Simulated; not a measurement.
# Timings for C4H5NSSe: r²SCAN, CCSD(T) and more

C4H5NSSe (SMILES CSc1ncc[se]1) has 12 atoms, and is taken here as neutral and with spin multiplicity 1. A run at the CCSD(T)/def2-SVP level (145 basis functions) took 42 s, on 4 threads of an Arm Neoverse V1. Every run below took under a minute.

Neighbour distances include: C–Se 1.86 to 1.92 Å, C–S 1.75 to 1.81 Å, C–N 1.30 to 1.37 Å, C–C 1.37 Å. Single points, computed with an electronic-structure code. Each one ran with 4 threads of an Arm Neoverse V1.

| Method | Basis | Energy (hartree) | Correlation energy (hartree) | Wall time | Notes |
| --- | --- | --- | --- | --- | --- |
| MP2 | def2-TZVPP (315 functions) | −3007.56023 | −1.30088 | 13 s | 19 frozen orbitals |
| CCSD(T) | def2-SVP (145 functions) | −3006.73202 | −1.14945 | 42 s | 19 frozen orbitals |

No cost ratio is given, since the runs differ in settings.

Another geometry was used too. Neighbour distances include: C–Se 1.86 to 1.94 Å, C–S 1.73 to 1.82 Å, C–N 1.28 to 1.35 Å, C–C 1.36 Å. Single point, computed with an electronic-structure code. Settings: def2-SVP (145 functions); no search from other starts. r²SCAN-D4 took 2.6 s on 4 threads of an Arm Neoverse V1. Result: energy −3009.19163 hartree.

The CCSD(T)/def2-SVP run was launched with `dft run input.yaml --threads 4 --pin off --max-ram 7830MiB --events-out events.jsonl --progress --plain --runs-dir runs`.

Each time is the wall time of a single run on a host shared with other jobs, which makes it rough. The times of the program are those of a development build of December 2026. Unless noted, its times include a search for a lower state from other starts. The results hold for the settings shown, and need not be converged.
